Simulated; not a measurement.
# CH5AlBCaCl at 2 levels of theory: results, times and hardware

CH5AlBCaCl has 10 atoms, and is taken here as neutral and with spin multiplicity 1. A run at the r²SCAN-D4/def2-SVP level (113 basis functions) needed 2.7 s, on 2 threads of an Arm Neoverse V1.

Neighbour distances include: Ca–Cl 2.54 Å, Ca–Al 2.88 Å, Al–Cl 2.11 Å, Ca–C 2.66 Å. Single points, computed with an electronic-structure code. Each one ran with 2 threads of an Arm Neoverse V1.

| Method | Basis | Energy (hartree) | Wall time | Notes |
| --- | --- | --- | --- | --- |
| r²SCAN-D4 | def2-SVP (113 functions) | −1445.69198 | 2.7 s | no search from other starts |
| HF | STO-3G (46 functions) | −1428.19111 | 0.26 s |  |

No cost ratio is given, since the runs differ in settings.

The r²SCAN-D4/def2-SVP run was launched with `dft run input.yaml --threads 2 --pin off --max-ram 4350MiB --events-out events.jsonl --progress --plain --runs-dir runs`.

Times are wall-clock times, each measured once on a shared host, where other jobs can slow it. The times of the program are those of a development build of December 2026. Unless noted, its times include a search for a lower state from other starts. The results hold for the settings shown, and need not be converged.
